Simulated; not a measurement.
# How long does PBE0 take for C7H7Br?

C7H7Br (SMILES C=CC1=C(Br)C=CC1) has 15 atoms, and is taken here as neutral and with spin multiplicity 3, which need not be its ground state. A run at the PBE0/def2-SVPD level (237 basis functions) needed 66 s, on 2 threads of an Intel Xeon at 2.5 GHz (Skylake/Cascade Lake). Every run below took under five minutes.

Neighbour distances: C–Br 1.89 Å, C–C 1.35 to 1.51 Å, C–H 1.09 to 1.11 Å. Single point, run with an electronic-structure code. Settings: def2-SVPD (237 functions); unrestricted. PBE0 took 66 s on 2 threads of an Intel Xeon at 2.5 GHz (Skylake/Cascade Lake). Result: energy −2843.86486 hartree.

Another geometry was used too. Neighbour distances: C–Br 1.89 Å, C–C 1.33 to 1.50 Å, C–H 1.07 to 1.09 Å. Single point, computed with an electronic-structure code. Settings: def2-SVP (165 functions); unrestricted; no search from other starts. r²SCAN-D4 took 21 s on 2 threads of an Intel Xeon at 2.5 GHz (Skylake/Cascade Lake). Result: energy −2844.30626 hartree.

The PBE0/def2-SVPD run was launched with `dft run input.yaml --threads 2 --pin off --max-ram 5220MiB --events-out events.jsonl --progress --plain --runs-dir runs`.

Times are wall-clock times, each measured once on a shared host, where other jobs can slow it. The program was a development build of December 2026, and later builds may differ in speed. Unless noted, its times include a search for a lower state from other starts. Results belong to these settings; their convergence is not shown here.
